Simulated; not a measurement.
# Zr2H2O5: results and run times by method

Zr2H2O5 has 9 atoms, and is taken here with a charge of +1 and with spin multiplicity 2. A run at the CCSD(T)/def2-SVP level (142 basis functions) took 8.3 min, on 4 threads of an Arm Neoverse V2, building on an earlier run. Every run below took under ten minutes.

Neighbour distances: Zr–Zr 3.06 Å, Zr–O 1.77 to 2.17 Å, O–H 0.96 Å. Single points, run with an electronic-structure code. Settings: unrestricted; no search from other starts; core potential. Each run used 4 threads of an Arm Neoverse V2.
- PBE-D4 (def2-TZVP, 247 functions; started from an earlier run): 20 s; energy −471.31916 hartree
- PBE0-D4 (def2-TZVP, 247 functions): 27 s; energy −471.22378 hartree
- CCSD(T) (def2-SVP, 142 functions; 5 frozen orbitals; started from an earlier run): 8.3 min; energy −469.72283 hartree, correlation energy −1.42737 hartree

No ratio to PBE-D4/def2-TZVP is drawn for PBE0-D4/def2-TZVP or CCSD(T)/def2-SVP, since the runs differ in settings. The T1 diagnostic reaches 0.069, so coupled cluster is less dependable here than usual.

The CCSD(T)/def2-SVP run was launched with `dft run in.yaml --threads 4 --pin off --events-out ev --progress --plain --max-ram 4787MiB`.

Times are wall-clock times, each measured once on a host shared with other jobs, which makes it rough. The program was a development build of December 2026, and later builds may differ in speed. The results hold for the settings shown, and need not be converged.
